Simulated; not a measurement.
# What PBE and CCSD(T) cost for C2HO

C2HO has 4 atoms, and is taken here with a charge of +1 and with spin multiplicity 1. A run at the CCSD(T)/def2-TZVPP level (107 basis functions) needed 2.4 s, on 2 threads of an Arm Neoverse V2. Every run below took under ten seconds.

Neighbour distances: C–O 1.16 to 1.50 Å, C–H 1.12 Å. Single points, run with an electronic-structure code. Settings: def2-TZVPP (107 functions). Hardware for each run: 2 threads of an Arm Neoverse V2.
- PBE-D4: 0.60 s; energy −151.32365 hartree
- r²SCAN-D4: 1.4 s; energy −151.41110 hartree
- B3LYP-D4: 0.70 s; energy −151.50647 hartree
- PBE0-D4: 0.65 s; energy −151.32088 hartree, HOMO–LUMO gap 4.22 eV
- ωB97M-V: 2.3 s; energy −151.46669 hartree
- CCSD(T) (3 frozen orbitals): 2.4 s; energy −151.21802 hartree, correlation energy −0.50254 hartree

At the same numerical settings on the same kind of machine, ωB97M-V took about 1.7 times as long as r²SCAN-D4, and CCSD(T) about 1.7 times. No ratio to r²SCAN-D4 is drawn for B3LYP-D4 or PBE0-D4, because of a very short run.

The CCSD(T) run was launched with `dft run in.yaml --threads 2 --pin off --events-out ev --progress --plain --max-ram 4352MiB`.

Each time is the wall time of a single run on a shared host, where other jobs can slow it. The times of the program are those of a development build of December 2026. Unless noted, its times include a search for a lower state from other starts. The results hold for the settings shown, and need not be converged.
